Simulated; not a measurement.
# The cost of calculations on GaAsH

GaAsH has 3 atoms, and is taken here as neutral and with spin multiplicity 4, which need not be its ground state. A run at the CCSDTQ/cc-pVDZ level (59 basis functions) took 30 s, on one NVIDIA H100 GPU and 2 threads of an AMD EPYC 7R13 (Zen 3). Every run below took under a minute.

Neighbour distances: Ga–As 2.51 Å, Ga–H 1.62 Å. Single points, run with an electronic-structure code. Settings: unrestricted.

| Method | Basis | Energy (hartree) | Correlation energy (hartree) | Wall time | Hardware | Notes |
| --- | --- | --- | --- | --- | --- | --- |
| PBE | cc-pVDZ (59 functions) | −4160.56559 | – | 3.6 s | 1 thread, AMD EPYC 7R13 (Zen 3) |  |
| r²SCAN | cc-pVDZ (59 functions) | −4161.17258 | – | 3.8 s | 1 thread, AMD EPYC 7R13 (Zen 3) |  |
| HF | cc-pVDZ (59 functions) | −4157.94335 | – | 4.0 s | 1 thread, AMD EPYC 7R13 (Zen 3) |  |
| B3LYP | cc-pVDZ (59 functions) | −4161.28901 | – | 2.5 s | 1 thread, AMD EPYC 7R13 (Zen 3) |  |
| PBE0 | cc-pVDZ (59 functions) | −4160.67230 | – | 2.7 s | 1 thread, AMD EPYC 7R13 (Zen 3) |  |
| ωB97M-V | cc-pVDZ (59 functions) | −4160.96497 | – | 10 s | 1 thread, AMD EPYC 7R13 (Zen 3) |  |
| B2PLYP | cc-pVDZ (59 functions) | −4160.35758 | – | 2.6 s | 1 thread, AMD EPYC 7R13 (Zen 3) | 28 frozen orbitals |
| RPA@PBE | cc-pVDZ (59 functions) | −4158.14895 | −0.24291 | 5.5 s | 1 thread, AMD EPYC 7R13 (Zen 3) | 28 frozen orbitals |
| CCSD(T) | cc-pVDZ (59 functions) | −4158.08729 | −0.14394 | 6.5 s | 1 thread, AMD EPYC 7R13 (Zen 3) | 28 frozen orbitals |
| CCSD(T) | cc-pVTZ (100 functions) | −4158.26318 | −0.17640 | 13 s | 1 thread, AMD EPYC 7R13 (Zen 3) | 28 frozen orbitals |
| CCSDT(Q) | cc-pVDZ (59 functions) | −4158.08853 | −0.14518 | 15 s | 1 thread, AMD EPYC 7R13 (Zen 3) | 28 frozen orbitals |
| CCSDTQ | cc-pVDZ (59 functions) | −4158.08855 | −0.14520 | 30 s | 1 × NVIDIA H100 + 2 threads, AMD EPYC 7R13 (Zen 3) | 28 frozen orbitals |

No ratio to PBE/cc-pVDZ is drawn for the higher levels, because of different hardware or settings or searches for a lower state. CCSDTQ/cc-pVDZ lies 1.26 millihartree below CCSD(T)/cc-pVDZ.

The CCSDTQ/cc-pVDZ run was launched with `dft run in.yaml --threads 2 --pin off --events-out ev --progress --plain --max-ram 24576MiB --backend cuda --devices 0, --max-vram 18GiB`.

Times are wall-clock times, each measured once on a host shared with other jobs, which makes it rough. Other jobs may have used the GPU too. The times of the program are those of a development build of December 2026. Unless noted, its times include a search for a lower state from other starts. Results belong to these settings; their convergence is not shown here.
